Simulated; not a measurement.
# Timings for CH4Al2Si: PBE, CCSD(T) and more

CH4Al2Si has 8 atoms, and is taken here as neutral and with spin multiplicity 1. A run at the CCSD(T)/def2-TZVPP level (213 basis functions) finished in 53 s, on 2 threads of an Arm Neoverse V2.

Neighbour distances include: Al–Si 2.24 Å, Si–C 1.77 Å, Al–C 1.90 to 1.91 Å, Si–H 1.50 Å. Single points, computed with an electronic-structure code. Settings: def2-TZVPP (213 functions). Each run used 2 threads of an Arm Neoverse V2.

| Method | Energy (hartree) | Correlation energy (hartree) | HOMO–LUMO gap (eV) | Wall time | Notes |
| --- | --- | --- | --- | --- | --- |
| PBE-D4 | −814.33967 | – | – | 3.1 s |  |
| r²SCAN-D4 | −814.70805 | – | – | 7.5 s |  |
| B3LYP-D4 | −814.89184 | – | – | 4.2 s |  |
| PBE0-D4 | −814.41457 | – | 4.76 | 4.6 s |  |
| ωB97M-V | −814.73468 | – | – | 14 s |  |
| CCSD(T) | −813.39983 | −0.48816 | – | 53 s | 16 frozen orbitals |

With matching settings and hardware, r²SCAN-D4 took about 2.5 times as long as PBE-D4, ωB97M-V about 4.6 times and CCSD(T) about 17 times.

The CCSD(T) run was launched with `dft run in.yaml --threads 2 --pin off --events-out ev --progress --plain --max-ram 4352MiB`.

Times are wall-clock times, each measured once on a shared host, where other jobs can slow it. The times of the program are those of a development build of December 2026. Unless noted, its times include a search for a lower state from other starts. Results belong to these settings; their convergence is not shown here.
